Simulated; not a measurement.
# Ga5As5 at 2 levels of theory: results, times and hardware

The system is an interface cell of composition Ga5As5. A relaxation of the atoms and part of the cell at the r²SCAN level (10 atoms, 9×9×2 k mesh) took 74 s, on 4 threads of an Intel Xeon Platinum 8375C (Ice Lake). Every run below took under five minutes.

Starting cell: 10 atoms, edges of 4.006, 4.006 and 16.354 Å, angles of 90°, 90° and 120°. Relaxation of the atoms and part of the cell, run with an electronic-structure code. Settings: plane waves to 500 eV with PAW (an earlier set); a 9×9×2 k mesh; no spin polarisation. r²SCAN took 74 s on 4 threads of an Intel Xeon Platinum 8375C (Ice Lake). Result: gap 0.95 eV.

Another structure of this composition, at the start: 10 atoms, edges of 4.063, 4.063 and 16.587 Å, angles of 90°, 90° and 120°. Relaxation of the atoms and part of the cell, run with an electronic-structure code. Further output: fields on a grid. Settings: plane waves to 420 eV with PAW (an earlier set); a 9×9×2 k mesh; no spin polarisation. PBE took 26 s on 4 threads of an Intel Xeon 6975P-C (Granite Rapids). Result: gap 0.15 eV.

The r²SCAN run was launched with `dft run input.yaml --threads 4 --pin off --max-ram 10240MiB --backend cpu --events-out ev --progress --plain --runs-dir out`.

Each time is the wall time of a single run on a shared host, where other jobs can slow it. The times of the program are those of a development build of December 2026. Gaps lie between the cell's highest filled and lowest empty level on the k mesh. The results hold for the settings shown, and need not be converged.
